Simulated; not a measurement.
# The cost of calculations on C3H9Cl3OSi2

C3H9Cl3OSi2 has 18 atoms, and is taken here as neutral and with spin multiplicity 1. A geometry optimisation at the B3LYP/def2-SVP level (191 basis functions) took 8.0 min, on 4 threads of an Arm Neoverse V1. Every run below took under ten minutes.

Neighbour distances at the start include: Si–Cl 2.09 Å, Si–Si 2.23 Å, C–O 1.22 Å, C–C 1.50 Å. No bond of normal length joins Si2H3Cl3 and C3H6O, which come within 2.23 Å. Geometry optimisations, run with an electronic-structure code. Settings: def2-SVP (191 functions).
- PBE: 8.9 min on 4 threads of an AMD EPYC (Zen 3); energy −2152.82271 hartree, dipole 2.27 D
- B3LYP: 8.0 min on 4 threads of an Arm Neoverse V1; energy −2154.01667 hartree, dipole 4.18 D

No ratio is drawn from the two times, since the runs differ in hardware.

The B3LYP run was launched with `dft run input.yaml --threads 4 --pin off --max-ram 10240MiB --backend cpu --events-out ev --progress --plain --runs-dir out`.

Each time is the wall time of a single run on a shared host, where other jobs can slow it. The times of the program are those of a development build of December 2026. Unless noted, its times include a search for a lower state from other starts. Results belong to these settings; their convergence is not shown here.
